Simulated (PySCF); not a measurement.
# What B97-2 and PBE0 cost for BH4S4

BH4S4 has 9 atoms, and is taken here with a charge of −1 and with spin multiplicity 1. An NMR calculation at the PBE0/pcSseg-1 level (133 basis functions) took 18 s in PySCF, on 1 thread of an Arm Neoverse N1. Every run below took under a minute.

Neighbour distances: B–S 1.93 Å, S–H 1.35 Å. TDDFT calculation with polarisability, run with PySCF 2.14.0 (with in-house routines). Settings: 6-311++G** (170 functions); density fitting. B97-2 (3 singlets; Tamm–Dancoff) took 25 s on 1 thread of an Arm Neoverse N1. Result: lowest singlet excitation 4.39 eV, HOMO–LUMO gap 5.17 eV.

The geometry is the same as above. NMR calculation with field gradients, computed with PySCF 2.14.0 (with in-house routines). Settings: pcSseg-1 (133 functions); density fitting. PBE0 took 18 s on 1 thread of an Arm Neoverse N1. Result: mean H shielding 30.95 ppm, HOMO–LUMO gap 6.78 eV.

Each time is the wall time of a single run on a host shared with other jobs, which makes it rough. Results belong to these settings; their convergence is not shown here.
